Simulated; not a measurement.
# How long does r²SCAN take for Si2PH2F?

Si2PH2F (SMILES F[SiH]=P#[SiH]) has 6 atoms, and is taken here as neutral and with spin multiplicity 1. A run at the r²SCAN-D4/def2-SVP level (78 basis functions) needed 1.8 s, on 1 thread of an Intel Xeon at 2.7 GHz. Every run below took under ten seconds.

Neighbour distances: Si–P 2.08 to 2.23 Å, Si–F 1.61 Å, Si–H 1.46 to 1.50 Å. Single points, computed with an electronic-structure code. Each one ran with 1 thread of an Intel Xeon at 2.7 GHz.

| Method | Basis | Energy (hartree) | HOMO–LUMO gap (eV) | Wall time | Notes |
| --- | --- | --- | --- | --- | --- |
| r²SCAN-D4 | def2-SVP (78 functions) | −1020.86974 | 1.91 | 1.8 s | no search from other starts |
| HF | STO-3G (34 functions) | −1007.19440 | – | 0.45 s |  |

No cost ratio is given, since the runs differ in settings.

The r²SCAN-D4/def2-SVP run was launched with `dft run input.yaml --threads 1 --pin off --max-ram 2610MiB --events-out events.jsonl --progress --plain --runs-dir runs`.

Times are wall-clock times, each measured once on a shared host, where other jobs can slow it. The times of the program are those of a development build of December 2026. Unless noted, its times include a search for a lower state from other starts. Results belong to these settings; their convergence is not shown here.
